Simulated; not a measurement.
# How long does MP2 take for C3H9GdO3?

C3H9GdO3 has 16 atoms, and is taken here as neutral and with spin multiplicity 8, which need not be its ground state. A run at the MP2/def2-TZVP level (333 basis functions) needed 25 s, on 4 threads of an Arm Neoverse V2, building on an earlier run.

Neighbour distances: Gd–O 2.04 Å, C–O 1.38 Å, C–H 1.11 Å. Single points, run with an electronic-structure code. Settings: def2-TZVP (333 functions); unrestricted; no search from other starts; core potential; started from an earlier run. Each one ran with 4 threads of an Arm Neoverse V2.

| Method | Energy (hartree) | Correlation energy (hartree) | Dipole (D) | Wall time | Notes |
| --- | --- | --- | --- | --- | --- |
| PBE-D4 | −1110.92886 | – | – | 11 s |  |
| r²SCAN-D4 | −1111.01787 | – | – | 22 s |  |
| HF | −1107.16649 | – | 3.20 | 23 s | also forces |
| HSE06-D4 | −1110.83492 | – | – | 27 s |  |
| PBE0-D4 | −1110.84648 | – | 2.62 | 29 s | also forces |
| MP2 | −1109.34147 | −2.17497 | – | 25 s | 10 frozen orbitals |

No ratio to PBE-D4 is drawn for the higher levels, because of different settings or a start from an earlier run.

The MP2 run was launched with `dft run in.yaml --threads 4 --pin off --events-out ev --progress --plain --max-ram 6963MiB`.

Times are wall-clock times, each measured once on a host shared with other jobs, which makes it rough. The program was a development build of December 2026, and later builds may differ in speed. Results belong to these settings; their convergence is not shown here.
